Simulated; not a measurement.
# Ta23AsO59 at 2 levels of theory: results, times and hardware

The system is a supercell of composition Ta23AsO59 with a charge of −1 per cell. A run at the r²SCAN level (83 atoms, 1×1×1 k mesh) finished in 52 s, on 8 threads of an Arm Neoverse V2. Every run below took under five minutes.

Cell: 83 atoms, edges of 13.272, 13.272 and 10.709 Å, angles of 90°, 90° and 50.9°, 17.63 Å³ per atom. Single points with forces, run with an electronic-structure code. Settings: spin-polarised; total moment held. Each run used 8 threads of an Arm Neoverse V2.

| Method | Basis | k mesh | Gap (eV) | Largest force (eV/Å) | Net moment (μB) | Wall time | Notes |
| --- | --- | --- | --- | --- | --- | --- | --- |
| PBEsol | PAW (an earlier set), 420 eV | 2×2×2 shifted | none | 0.231 | 1.00 | 4.0 min | started from an earlier run; also populations, field gradients and analysis of states |
| r²SCAN | PAW (an earlier set), 500 eV | 1×1×1 | 0.12 | 0.376 | 1.00 | 52 s |  |

No cost ratio is given, since the runs differ in settings.

The r²SCAN run was launched with `dft run input.yaml --threads 8 --pin off --max-ram 19783MiB --backend cpu --events-out ev --progress --plain --runs-dir out`.

Times are wall-clock times, each measured once on a shared host, where other jobs can slow it. The program was a development build of December 2026, and later builds may differ in speed. With spin, its times can include a search for a lower state. Gaps lie between the cell's highest filled and lowest empty level on the k mesh. The results hold for the settings shown, and need not be converged.
